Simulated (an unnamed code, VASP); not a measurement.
# What r²SCAN cost for PtGeBr6

The system is a crystal of composition PtGeBr6. A relaxation of cell and atoms at the r²SCAN+rVV10 level (8 atoms, 4×6×4 k mesh) needed 1.7 min in the unnamed code, on 4 threads of an Arm Neoverse V1.

Starting cell: 8 atoms, space group R-3, edges of 6.428, 6.429 and 7.043 Å, angles of 62.8°, 90° and 60°, 26.78 Å³ per atom. Relaxation of cell and atoms, computed with the unnamed code. Settings: plane waves to 500 eV with PAW; a 4×6×4 k mesh; no spin polarisation. r²SCAN+rVV10 took 1.7 min on 4 threads of an Arm Neoverse V1. Result: relaxed volume 27.04 Å³/atom, gap 0.66 eV.

Starting cell: 8 atoms, space group P1, edges of 6.322, 6.276 and 6.945 Å, angles of 63.8°, 90.6° and 61.4°, 26.03 Å³ per atom. Relaxation of cell and atoms, computed with VASP 6.6.1. Settings: plane waves to 500 eV with PAW (Br, Ge_d, Pt); a 4×4×4 k mesh; no spin polarisation; PBEsol. Result: relaxed volume 26.73 Å³/atom, gap 0.54 eV.

The r²SCAN+rVV10 run was launched with `dft run input.yaml --threads 4 --pin off --max-ram 4608MiB --backend cpu --events-out ev --progress --plain --runs-dir out`.

Each time is the wall time of a single run on a host shared with other jobs, which makes it rough. The unnamed code was a development build of December 2026, and later builds may differ in speed. Gaps are read on the k mesh, which can miss the band edges. Results belong to these settings; their convergence is not shown here.
